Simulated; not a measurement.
# BGeSiH5O: results and run times by method

BGeSiH5O (SMILES B[O+]1[SiH2][GeH-]1) has 9 atoms, and is taken here as neutral and with spin multiplicity 1. A run at the r²SCAN-D4/def2-SVP level (103 basis functions) finished in 2.0 s, on 2 threads of an Arm Neoverse V1. Every run below took under ten seconds.

Neighbour distances include: Ge–Si 2.36 Å, Ge–O 2.22 Å, Si–O 1.75 Å, B–O 1.32 Å. Single points, computed with an electronic-structure code. Hardware for each run: 2 threads of an Arm Neoverse V1.

| Method | Basis | Energy (hartree) | Wall time | Notes |
| --- | --- | --- | --- | --- |
| r²SCAN-D4 | def2-SVP (103 functions) | −2469.06396 | 2.0 s | no search from other starts |
| HF | STO-3G (42 functions) | −2438.48754 | 0.22 s |  |

No ratio is drawn from the two times, since the runs differ in settings.

The r²SCAN-D4/def2-SVP run was launched with `dft run input.yaml --threads 2 --pin off --max-ram 4350MiB --events-out events.jsonl --progress --plain --runs-dir runs`.

Each time is the wall time of a single run on a shared host, where other jobs can slow it. The program was a development build of December 2026, and later builds may differ in speed. Unless noted, its times include a search for a lower state from other starts. The results hold for the settings shown, and need not be converged.
